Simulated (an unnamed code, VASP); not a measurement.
MgSe2: results and run times by method

The system is a crystal of composition MgSe2. A relaxation of cell and atoms at the r²SCAN+rVV10 level (6 atoms, 4×4×6 k mesh) finished in 32 min in VASP, with 1 MPI rank on an AMD EPYC (Zen 5).

Starting cell: 6 atoms, space group P4_2/mnm, edges of 6.088, 6.088 and 3.928 Å, angles of 90°, 24.26 Å³ per atom. Relaxation of cell and atoms, run with VASP 6.6.1. Settings: plane waves to 660 eV with PAW (Mg, Se); a 4×4×6 k mesh; no spin polarisation. r²SCAN+rVV10 took 32 min with 1 MPI rank on an AMD EPYC (Zen 5). Result: relaxed volume 24.45 Å³/atom, no gap.

The time of r²SCAN+rVV10 includes a first relaxation with PBE, which took 2.1 min.

Starting cell: 6 atoms, space group P4_2/mnm, edges of 5.864, 5.864 and 3.920 Å, angles of 90°, 22.47 Å³ per atom. Relaxation of cell and atoms, computed with the unnamed code. Further output: fields on a grid. Settings: plane waves to 420 eV with PAW; a 4×4×6 k mesh; no spin polarisation; PBEsol. Result: relaxed volume 24.26 Å³/atom, no gap.

Each step of the r²SCAN+rVV10 run was launched with:
    mpirun -np 1 vasp_std > vasp.out

Each time is the wall time of a single run on a host shared with other jobs, which makes it rough. Results belong to these settings; their convergence is not shown here.
